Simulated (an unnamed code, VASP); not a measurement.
# Zn3Si6S3 at 3 levels of theory: results, times and hardware

The system is an interface cell of composition Zn3Si6S3. A run at the HSE06 level (12 atoms, 4×3×1 k mesh) took 25 s in the unnamed code, on one NVIDIA H100 GPU and 2 threads of an AMD EPYC 7R13 (Zen 3).

Cell: 12 atoms, edges of 3.842, 5.433 and 11.458 Å, angles of 90°. Single points with forces, populations and analysis of states, computed with the unnamed code. Settings: a 4×3×1 k mesh; no spin polarisation. Hardware for each run: one NVIDIA H100 GPU and 2 threads of an AMD EPYC 7R13 (Zen 3).
- r²SCAN (plane waves to 500 eV with PAW): 10 s; gap 1.19 eV, largest force 0.134 eV/Å
- HSE06 (plane waves to 420 eV with PAW; also fields on a grid): 25 s; gap 1.64 eV, largest force 0.279 eV/Å

No ratio is drawn from the two times, since the runs differ in settings.

Another structure of this composition: 12 atoms, edges of 3.868, 3.868 and 17.181 Å, angles of 90°. Single point with forces, stress, populations and fields on a grid, run with VASP 6.6.1. Settings: plane waves to 400 eV with PAW (S, Si, Zn); a 7×7×2 k mesh; spin-polarised; PBE with 1 MPI rank on an Intel Xeon. Result: no gap, largest force 0.016 eV/Å.

Another structure of this composition, at the start: 12 atoms, edges of 3.850, 3.850 and 22.972 Å, angles of 90°, 59.8° and 120°. Relaxation of the atoms and part of the cell, run with the unnamed code. Further output: populations and fields on a grid. Settings: plane waves to 500 eV with PAW; a 9×9×2 k mesh; no spin polarisation. r²SCAN took 3.5 min on 2 threads of an Intel Xeon 6975P-C (Granite Rapids). Result: gap 0.11 eV.

The HSE06 run was launched with `dft run in.yaml --threads 2 --pin off --max-ram 20900MiB --runs-dir r --events-out ev --progress --plain --backend cuda --devices 0, --max-vram 18GiB`.

Times are wall-clock times, each measured once on a host shared with other jobs, which makes it rough. Other jobs may have used the GPU too. The times of the unnamed code are those of a development build of December 2026. Gaps lie between the cell's highest filled and lowest empty level on the k mesh. Results belong to these settings; their convergence is not shown here.
